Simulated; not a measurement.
# InNOF2: results and run times by method

InNOF2 (SMILES O=[N][In]([F])[F]) has 5 atoms, and is taken here as neutral and with spin multiplicity 1. A run at the MP2/def2-TZVPP level (174 basis functions) took 23 s, on 1 thread of an Intel Xeon at 2.5 GHz (Skylake/Cascade Lake).

Neighbour distances: In–F 1.97 to 1.98 Å, In–N 2.45 Å, N–O 1.15 Å. Single points, run with an electronic-structure code. Settings: core potential. Each run used 1 thread of an Intel Xeon at 2.5 GHz (Skylake/Cascade Lake).
- PBE0 (def2-TZVPD, 213 functions; also forces): 23 s; energy −519.57994 hartree, HOMO–LUMO gap 3.01 eV, dipole 4.47 D
- MP2 (def2-TZVPP, 174 functions; 8 frozen orbitals): 23 s; energy −518.69569 hartree, correlation energy −1.21640 hartree
- CCSD(T) (def2-SVP, 82 functions; 8 frozen orbitals): 31 s; energy −517.89983 hartree, correlation energy −0.84940 hartree

No ratio to PBE0/def2-TZVPD is drawn for MP2/def2-TZVPP or CCSD(T)/def2-SVP, since the runs differ in settings.

Another geometry was used too. Neighbour distances: In–F 2.05 to 2.06 Å, In–N 2.46 Å, N–O 1.13 Å. Single point, computed with an electronic-structure code. Settings: def2-SVP (82 functions); no search from other starts; core potential. r²SCAN-D4 took 6.3 s on 1 thread of an Intel Xeon at 2.5 GHz (Skylake/Cascade Lake). Result: energy −519.40984 hartree, HOMO–LUMO gap 0.92 eV.

The MP2/def2-TZVPP run was launched with `dft run input.yaml --threads 1 --pin off --max-ram 2610MiB --events-out events.jsonl --progress --plain --runs-dir runs`.

Each time is the wall time of a single run on a host shared with other jobs, which makes it rough. The program was a development build of December 2026, and later builds may differ in speed. Unless noted, its times include a search for a lower state from other starts. Results belong to these settings; their convergence is not shown here.
